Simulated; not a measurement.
# Sc2B2 at 10 levels of theory: results, times and hardware

Sc2B2 has 4 atoms, and is taken here as neutral and with spin multiplicity 1. A run at the CCSD(T)/def2-TZVPP level (190 basis functions) finished in 89 s, on 2 threads of an Arm Neoverse V2, building on an earlier run.

Neighbour distances: Sc–Sc 2.74 Å, Sc–B 2.23 Å, B–B 1.55 Å. Single points, computed with an electronic-structure code. Settings: no search from other starts; started from an earlier run. Each one ran with 2 threads of an Arm Neoverse V2.

| Method | Basis | Energy (hartree) | Correlation energy (hartree) | HOMO–LUMO gap (eV) | Dipole (D) | Wall time | Notes |
| --- | --- | --- | --- | --- | --- | --- | --- |
| PBE-D4 | def2-TZVP (152 functions) | −1570.43616 | – | 0.44 | 4.45 | 3.2 s | also forces |
| r²SCAN-D4 | def2-TZVP (152 functions) | −1570.83022 | – | 0.74 | – | 6.0 s |  |
| HF | def2-TZVP (152 functions) | −1568.63659 | – | 5.03 | – | 4.7 s |  |
| PBE0-D4 | def2-TZVP (152 functions) | −1570.47253 | – | 2.04 | – | 3.6 s |  |
| ωB97M-V | def2-TZVP (152 functions) | −1570.78820 | – | 4.97 | – | 44 s |  |
| ωB97X-V | def2-TZVP (152 functions) | −1570.65278 | – | 5.21 | – | 35 s |  |
| B2PLYP | def2-TZVP (152 functions) | −1570.55765 | – | – | – | 6.0 s | 12 frozen orbitals |
| MP2 | def2-TZVP (152 functions) | −1569.46198 | −0.82538 | – | – | 3.9 s | 12 frozen orbitals |
| RPA@PBE | def2-TZVP (152 functions) | −1569.83316 | −1.29518 | – | – | 18 s | 12 frozen orbitals |
| CCSD(T) | def2-TZVPP (190 functions) | −1569.55556 | −0.91633 | – | – | 89 s | 12 frozen orbitals |

No ratio to PBE-D4/def2-TZVP is drawn for the higher levels, since the runs differ in settings. The T1 diagnostic reaches 0.062, so coupled cluster is less dependable here than usual.

The CCSD(T)/def2-TZVPP run was launched with `dft run in.yaml --threads 2 --pin off --events-out ev --progress --plain --max-ram 4352MiB`.

Each time is the wall time of a single run on a host shared with other jobs, which makes it rough. The times of the program are those of a development build of December 2026. The results hold for the settings shown, and need not be converged.
